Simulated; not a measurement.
# Ag2InGaSe4 at 4 levels of theory: results, times and hardware

The system is a crystal of composition Ag2InGaSe4. A run at the HSE06 level (8 atoms, 4×4×4 k mesh) finished in 5.9 min, on 4 threads of an Arm Neoverse V2. Every run below took under ten minutes.

Cell: 8 atoms, space group I-4, edges of 7.168 Å, angles of 129.9°, 129.9° and 73.6°, 26.46 Å³ per atom. Single points with forces, stress and bands on a path, run with an electronic-structure code. Settings: no spin polarisation. Each run used 4 threads of an Arm Neoverse V2.

| Method | Basis | k mesh | Gap (eV) | Pressure (GPa) | Largest force (eV/Å) | Wall time | Notes |
| --- | --- | --- | --- | --- | --- | --- | --- |
| PBE | PAW, 420 eV | 6×6×6 | 0.18 | 1.8 | 0.209 | 32 s |  |
| r²SCAN | PAW, 500 eV | 6×6×6 | 0.61 | 0.0 | 0.003 | 37 s | also fields on a grid |
| HSE06 | PAW, 420 eV | 4×4×4 | 1.16 | 0.4 | 0.100 | 5.9 min |  |
| PBE0 | PAW, 420 eV | 4×4×4 | 1.76 | 0.2 | 0.117 | 6.0 min |  |

No ratio to PBE is drawn for r²SCAN, HSE06 or PBE0, since the runs differ in settings.

Starting cell: 8 atoms, space group I-4, edges of 7.265 Å, angles of 130.2°, 130.2° and 73.1°, 27.31 Å³ per atom. Relaxation of cell and atoms, computed with an electronic-structure code. Further output: fields on a grid. Settings: plane waves to 500 eV with PAW; a 6×6×6 k mesh; no spin polarisation. r²SCAN took 2.3 min on 4 threads of an Arm Neoverse V2. Result: relaxed volume 26.46 Å³/atom, gap 0.61 eV.

The HSE06 run was launched with `dft run input.yaml --threads 4 --pin off --max-ram 5529MiB --backend cpu --events-out ev --progress --plain --runs-dir out`.

Each time is the wall time of a single run on a shared host, where other jobs can slow it. The times of the program are those of a development build of December 2026. Gaps are read on the k mesh, which can miss the band edges. The results hold for the settings shown, and need not be converged.
